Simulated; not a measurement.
# Mg5 at 3 levels of theory: results, times and hardware

Mg5 has 5 atoms, and is taken here as neutral and with spin multiplicity 1. A run at the PBE0/def2-TZVPD level (175 basis functions) needed 2.8 s, on 4 threads of an Arm Neoverse V2, building on an earlier run. Every run below took under ten seconds.

Neighbour distances: Mg–Mg 3.15 to 3.41 Å. Single points, computed with an electronic-structure code. Settings: def2-TZVPD (175 functions); no search from other starts; started from an earlier run. Each one ran with 4 threads of an Arm Neoverse V2.

| Method | Energy (hartree) | HOMO–LUMO gap (eV) | Wall time |
| --- | --- | --- | --- |
| PBE | −999.76040 | 0.88 | 2.0 s |
| r²SCAN | −1000.21350 | 0.90 | 4.3 s |
| PBE0 | −999.84182 | 1.90 | 2.8 s |

No ratio to PBE is drawn for r²SCAN or PBE0, because of a start from an earlier run.

The PBE0 run was launched with `dft run in.yaml --threads 4 --pin off --events-out ev --progress --plain --max-ram 3916MiB`.

Each time is the wall time of a single run on a host shared with other jobs, which makes it rough. The times of the program are those of a development build of December 2026. Results belong to these settings; their convergence is not shown here.
